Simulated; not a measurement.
# AlGeH2Cl2: results and run times by method

AlGeH2Cl2 has 6 atoms, and is taken here as neutral and with spin multiplicity 2. A run at the CCSD(T)/def2-SVP level (96 basis functions) finished in 8.4 s, on 2 threads of an Intel Xeon Gold 6455B (Sapphire Rapids). Every run below took under ten seconds.

Neighbour distances: Al–Ge 2.51 Å, Al–Cl 2.10 to 2.11 Å, Ge–H 1.59 to 1.84 Å, Al–H 1.74 Å. Single points, run with an electronic-structure code. Settings: unrestricted. Each run used 2 threads of an Intel Xeon Gold 6455B (Sapphire Rapids).
- MP2 (def2-TZVPP, 202 functions; 24 frozen orbitals): 5.1 s; energy −3238.27522 hartree, correlation energy −0.68200 hartree
- CCSD(T) (def2-SVP, 96 functions; 24 frozen orbitals): 8.4 s; energy −3237.51487 hartree, correlation energy −0.58764 hartree

No ratio is drawn from the two times, since the runs differ in settings.

The CCSD(T)/def2-SVP run was launched with `dft run input.yaml --threads 2 --pin off --max-ram 4350MiB --events-out events.jsonl --progress --plain --runs-dir runs`.

Times are wall-clock times, each measured once on a shared host, where other jobs can slow it. The program was a development build of December 2026, and later builds may differ in speed. Unless noted, its times include a search for a lower state from other starts. The results hold for the settings shown, and need not be converged.
